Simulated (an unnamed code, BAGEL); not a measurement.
# What HF and PBE-QIDH cost for GaSiNH6

GaSiNH6 has 9 atoms, and is taken here with a charge of +1 and with spin multiplicity 2. A run at the PBE-QIDH/def2-TZVPP level (205 basis functions) needed 29 s in the unnamed code, on 2 threads of an Arm Neoverse V2. Every run below took under a minute.

Neighbour distances include: Ga–Si 2.41 Å, Si–N 1.73 Å, Ga–H 1.57 to 1.58 Å, Si–H 1.49 to 1.50 Å. Single point with forces, run with the unnamed code. Settings: def2-TZVPP (205 functions); unrestricted; no search from other starts. PBE-QIDH (15 frozen orbitals) took 29 s on 2 threads of an Arm Neoverse V2. Result: energy −2271.52274 hartree.

Another geometry was used too. Neighbour distances include: Ga–Si 2.41 Å, Si–N 1.73 Å, Ga–H 1.62 to 1.63 Å, Si–H 1.48 to 1.49 Å. Single point, computed with BAGEL 1.2.2. Settings: cc-pVDZ (89 functions); unrestricted; density fitting with qzvpp-jkfit. HF took 8.4 s on 1 thread of an Arm Neoverse V2. Result: energy −2269.74999 hartree.

The PBE-QIDH/def2-TZVPP run was launched with `dft run in.yaml --threads 2 --pin off --events-out ev --progress --plain --max-ram 4352MiB`.

Each time is the wall time of a single run on a shared host, where other jobs can slow it. The unnamed code was a development build of December 2026, and later builds may differ in speed. The results hold for the settings shown, and need not be converged.
